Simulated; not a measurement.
# Li7H8 at 8 levels of theory: results, times and hardware

Li7H8 has 15 atoms, and is taken here with a charge of −1 and with spin multiplicity 5, which need not be its ground state. A run at the RPA@PBE/def2-TZVPD level (191 basis functions) needed 7.0 s, on 4 threads of an Arm Neoverse V2, building on an earlier run. Every run below took under a minute.

Neighbour distances: Li–Li 2.70 to 2.83 Å, Li–H 1.72 to 1.99 Å. Single points, run with an electronic-structure code. Settings: unrestricted; no search from other starts. Each run used 4 threads of an Arm Neoverse V2.

| Method | Basis | Energy (hartree) | Correlation energy (hartree) | Wall time | Notes |
| --- | --- | --- | --- | --- | --- |
| PBE-D4 | def2-TZVPD (191 functions) | −57.22950 | – | 3.2 s | started from an earlier run |
| B97M-V | def2-TZVPD (191 functions) | −57.60325 | – | 16 s | started from an earlier run |
| r²SCAN-D4 | def2-TZVPD (191 functions) | −57.36693 | – | 7.0 s | started from an earlier run |
| HF | 6-31G (79 functions) | −56.67751 | – | 0.40 s |  |
| B3LYP-D4 | def2-TZVPD (191 functions) | −57.49647 | – | 4.9 s | started from an earlier run |
| HSE06-D4 | def2-TZVPD (191 functions) | −57.25512 | – | 4.5 s | started from an earlier run |
| PBE0-D4 | def2-TZVPD (191 functions) | −57.26573 | – | 4.5 s | started from an earlier run |
| RPA@PBE | def2-TZVPD (191 functions) | −57.64963 | −0.94605 | 7.0 s | no frozen orbitals; started from an earlier run |

No ratio to PBE-D4/def2-TZVPD is drawn for the higher levels, because of a start from an earlier run. The highest filled level lies above zero in at least one run, where the extra charge is then held only by the finite basis.

The RPA@PBE/def2-TZVPD run was launched with `dft run in.yaml --threads 4 --pin off --events-out ev --progress --plain --max-ram 3916MiB`.

Times are wall-clock times, each measured once on a shared host, where other jobs can slow it. The program was a development build of December 2026, and later builds may differ in speed. Results belong to these settings; their convergence is not shown here.
